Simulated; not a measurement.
CH5GeLi at 2 levels of theory: results, times and hardware

CH5GeLi (SMILES [Li][GeH2][CH3]) has 8 atoms, and is taken here as neutral and with spin multiplicity 3, which need not be its ground state. A run at the PBE0/def2-TZVPD level (153 basis functions) needed 16 s, on 1 thread of an Arm Neoverse V1. Every run below took under a minute.

Neighbour distances: Ge–C 1.99 Å, Li–Ge 2.47 Å, Ge–H 1.57 Å, C–H 1.10 Å. Single point, computed with an electronic-structure code. Settings: def2-TZVPD (153 functions); unrestricted. PBE0 took 16 s on 1 thread of an Arm Neoverse V1. Result: energy −2125.20768 hartree.

Another geometry was used too. Neighbour distances: Ge–C 2.00 Å, Li–Ge 2.39 Å, Ge–H 1.55 Å, C–H 1.09 Å. Single point, run with an electronic-structure code. Settings: def2-SVP (80 functions); unrestricted; no search from other starts. r²SCAN-D4 took 5.4 s on 1 thread of an Arm Neoverse V1. Result: energy −2125.17483 hartree.

The PBE0/def2-TZVPD run was launched with:
    dft run input.yaml --threads 1 --pin off --max-ram 2610MiB --events-out events.jsonl --progress --plain --runs-dir runs

Times are wall-clock times, each measured once on a host shared with other jobs, which makes it rough. The program was a development build of December 2026, and later builds may differ in speed. Unless noted, its times include a search for a lower state from other starts. The results hold for the settings shown, and need not be converged.
